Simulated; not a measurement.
# Na2Sb at 10 levels of theory: results, times and hardware

Na2Sb has 3 atoms, and is taken here as neutral and with spin multiplicity 2. A run at the CCSD(T)/def2-TZVPP level (114 basis functions) needed 19 s, on 4 threads of an Arm Neoverse V1, building on an earlier run.

Neighbour distances: Na–Sb 2.87 Å, Na–Na 4.14 Å. Single points, run with an electronic-structure code. Settings: unrestricted; no search from other starts; core potential; started from an earlier run. Each one ran with 4 threads of an Arm Neoverse V1.

| Method | Basis | Energy (hartree) | Correlation energy (hartree) | Wall time | Notes |
| --- | --- | --- | --- | --- | --- |
| LDA | def2-TZVP (114 functions) | −562.80664 | – | 0.90 s |  |
| PBE-D4 | def2-TZVP (114 functions) | −564.63003 | – | 1.9 s |  |
| r²SCAN-D4 | def2-TZVP (114 functions) | −564.89522 | – | 5.5 s |  |
| HF | def2-TZVP (114 functions) | −563.00654 | – | 1.9 s |  |
| BHLYP-D4 | def2-TZVP (114 functions) | −564.78441 | – | 2.8 s |  |
| LC-ωPBE | def2-TZVP (114 functions) | −564.74580 | – | 5.5 s |  |
| r²SCANh-D4 | def2-TZVP (114 functions) | −564.87784 | – | 6.0 s |  |
| MP2 | def2-TZVP (114 functions) | −563.66713 | −0.66056 | 1.6 s | 6 frozen orbitals |
| RPA@PBE | def2-TZVP (114 functions) | −563.94662 | −0.96634 | 3.2 s | 6 frozen orbitals |
| CCSD(T) | def2-TZVPP (114 functions) | −563.69533 | −0.68876 | 19 s | 6 frozen orbitals |

No ratio to PBE-D4/def2-TZVP is drawn for the higher levels, because of different settings or a start from an earlier run. ⟨S²⟩ of the unrestricted determinant reaches 1.24, against 0.75 for a pure spin state.

The CCSD(T)/def2-TZVPP run was launched with `dft run in.yaml --threads 4 --pin off --events-out ev --progress --plain --max-ram 3916MiB`.

Each time is the wall time of a single run on a host shared with other jobs, which makes it rough. The program was a development build of December 2026, and later builds may differ in speed. The results hold for the settings shown, and need not be converged.
